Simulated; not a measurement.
# The cost of calculations on MnO2

MnO2 has 3 atoms, and is taken here with a charge of +1 and with spin multiplicity 1. A run at the MP2/def2-TZVP level (107 basis functions) finished in 2.8 s, on 4 threads of an Intel Xeon at 2.6 GHz, building on an earlier run.

Neighbour distances: Mn–O 1.72 Å, O–O 1.32 Å. Single points, run with an electronic-structure code. Settings: def2-TZVP (107 functions); started from an earlier run. Hardware for each run: 4 threads of an Intel Xeon at 2.6 GHz.

| Method | Energy (hartree) | Correlation energy (hartree) | HOMO–LUMO gap (eV) | Wall time | Notes |
| --- | --- | --- | --- | --- | --- |
| BLYP-D4 | −1301.10001 | – | 0.09 | 1.2 s | no search from other starts |
| PBE-D4 | −1300.66831 | – | – | 0.70 s | no search from other starts |
| r²SCAN-D4 | −1300.92856 | – | 0.86 | 2.1 s | no search from other starts |
| HF | −1298.96718 | – | 11.44 | 0.80 s | no search from other starts |
| HSE06-D4 | −1300.61090 | – | 3.33 | 1.6 s | no search from other starts |
| PBE0-D4 | −1300.62330 | – | 4.14 | 2.0 s |  |
| r²SCANh-D4 | −1300.88621 | – | 2.57 | 2.4 s | no search from other starts |
| MP2 | −1299.92585 | −0.95865 | – | 2.8 s | 7 frozen orbitals; no search from other starts |

No ratio to PBE-D4 is drawn for the higher levels, because of different settings or a start from an earlier run.

The MP2 run was launched with `dft run in.yaml --threads 4 --pin off --events-out ev --progress --plain --max-ram 3916MiB`.

Each time is the wall time of a single run on a host shared with other jobs, which makes it rough. The times of the program are those of a development build of December 2026. Unless noted, its times include a search for a lower state from other starts. Results belong to these settings; their convergence is not shown here.
